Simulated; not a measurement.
# C2H5B2Na: results and run times by method

C2H5B2Na has 10 atoms, and is taken here as neutral and with spin multiplicity 1. A run at the CCSD(T)/def2-SVP level (96 basis functions) finished in 6.9 s, on 2 threads of an Arm Neoverse V1. Every run below took under ten seconds.

Neighbour distances include: Na–C 2.36 to 2.65 Å, Na–B 2.70 Å, B–C 1.51 to 1.62 Å, B–B 1.90 Å. Single points, run with an electronic-structure code. Each run used 2 threads of an Arm Neoverse V1.

| Method | Basis | Energy (hartree) | Correlation energy (hartree) | HOMO–LUMO gap (eV) | Dipole (D) | Wall time | Notes |
| --- | --- | --- | --- | --- | --- | --- | --- |
| PBE0 | def2-TZVPD (228 functions) | −290.97628 | – | 4.68 | 7.86 | 9.3 s | also forces |
| MP2 | def2-TZVPP (226 functions) | −290.61546 | −0.72737 | – | – | 4.8 s | 5 frozen orbitals |
| CCSD(T) | def2-SVP (96 functions) | −290.21906 | −0.52553 | – | – | 6.9 s | 5 frozen orbitals |

No ratio to PBE0/def2-TZVPD is drawn for MP2/def2-TZVPP or CCSD(T)/def2-SVP, since the runs differ in settings.

Another geometry was used too. Neighbour distances include: Na–C 2.24 to 2.58 Å, Na–B 2.62 Å, B–C 1.50 to 1.61 Å, B–B 1.94 Å. Single point, computed with an electronic-structure code. Settings: def2-SVP (96 functions); no search from other starts. r²SCAN-D4 took 2.2 s on 2 threads of an Arm Neoverse V1. Result: energy −290.93273 hartree.

The CCSD(T)/def2-SVP run was launched with `dft run input.yaml --threads 2 --pin off --max-ram 4350MiB --events-out events.jsonl --progress --plain --runs-dir runs`.

Times are wall-clock times, each measured once on a host shared with other jobs, which makes it rough. The program was a development build of December 2026, and later builds may differ in speed. Unless noted, its times include a search for a lower state from other starts. Results belong to these settings; their convergence is not shown here.
